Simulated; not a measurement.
# Timings for ZrH4O4: PBE, PBE0 and more

ZrH4O4 has 9 atoms, and is taken here with a charge of +1 and with spin multiplicity 2. A run at the PBE0-D4/def2-TZVP level (188 basis functions) finished in 5.5 s, on 4 threads of an Arm Neoverse V1, building on an earlier run. Every run below took under ten seconds.

Neighbour distances: Zr–O 1.92 to 2.30 Å, O–O 1.48 Å, Zr–H 1.88 Å, O–H 0.97 to 0.98 Å. Single points, run with an electronic-structure code. Settings: def2-TZVP (188 functions); unrestricted; no search from other starts; core potential; started from an earlier run. Each run used 4 threads of an Arm Neoverse V1.

| Method | Energy (hartree) | Wall time |
| --- | --- | --- |
| PBE-D4 | −349.94995 | 3.9 s |
| r²SCAN-D4 | −350.11236 | 8.5 s |
| PBE0-D4 | −349.88443 | 5.5 s |

No ratio to PBE-D4 is drawn for r²SCAN-D4 or PBE0-D4, because of a start from an earlier run.

The PBE0-D4 run was launched with `dft run in.yaml --threads 4 --pin off --events-out ev --progress --plain --max-ram 3916MiB`.

Each time is the wall time of a single run on a shared host, where other jobs can slow it. The times of the program are those of a development build of December 2026. The results hold for the settings shown, and need not be converged.
